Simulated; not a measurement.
# The cost of calculations on Si2H3O4F3

Si2H3O4F3 has 12 atoms, and is taken here as neutral and with spin multiplicity 1. A run at the CCSD(T)/def2-TZVPP level needed 14 s, on one NVIDIA H100 GPU and 2 threads of an AMD EPYC 7R13 (Zen 3).

Neighbour distances: Si–F 1.59 to 1.61 Å, Si–O 1.61 to 1.68 Å, O–H 0.96 Å. Single points, computed with an electronic-structure code. Settings: def2-TZVPP.

| Method | Energy (hartree) | Dipole (D) | Wall time | Hardware | Notes |
| --- | --- | --- | --- | --- | --- |
| LDA | −1175.67672 | 1.20 | 2.4 s | 8 threads, Intel Xeon Platinum 8488C (Sapphire Rapids) | also forces |
| PBE-D4 | −1181.11930 | 1.18 | 3.1 s | 8 threads, Intel Xeon Platinum 8488C (Sapphire Rapids) | also forces |
| B97M-V | −1181.66613 | 1.19 | 9.5 s | 8 threads, Intel Xeon Platinum 8488C (Sapphire Rapids) | also forces |
| r²SCAN-D4 | −1181.70821 | 1.19 | 5.7 s | 8 threads, Intel Xeon Platinum 8488C (Sapphire Rapids) | also forces |
| B3LYP-D4 | −1182.06696 | 1.19 | 7.7 s | 8 threads, Intel Xeon Platinum 8488C (Sapphire Rapids) | also forces |
| PBE0-D4 | −1181.17198 | 1.20 | 6.7 s | 8 threads, Intel Xeon Platinum 8488C (Sapphire Rapids) | also forces |
| ωB97M-V | −1181.84108 | 1.18 | 14 s | 8 threads, Intel Xeon Platinum 8488C (Sapphire Rapids) | also forces |
| PBE-QIDH | −1180.93671 | – | 10 s | 8 threads, Intel Xeon Platinum 8488C (Sapphire Rapids) |  |
| MP2 | −1180.11793 | – | 6.7 s | 8 threads, Intel Xeon Platinum 8488C (Sapphire Rapids) |  |
| CCSD(T) | −1180.18850 | – | 14 s | 1 × NVIDIA H100 + 2 threads, AMD EPYC 7R13 (Zen 3) |  |

With matching settings and hardware, r²SCAN-D4 took about 1.8 times as long as PBE-D4, and ωB97M-V about 4.5 times. No ratio to PBE-D4 is drawn for PBE-QIDH, MP2 or CCSD(T), since the runs differ in hardware or settings.

The MP2 run was launched with `dft run input.yaml --threads 8 --pin off --max-ram 18432MiB --backend cpu --events-out ev --progress --plain --runs-dir out`.

Times are wall-clock times, each measured once on a host shared with other jobs, which makes it rough. Other jobs may have used the GPU too. The program was a development build of December 2026, and later builds may differ in speed. Unless noted, its times include a search for a lower state from other starts. The results hold for the settings shown, and need not be converged.
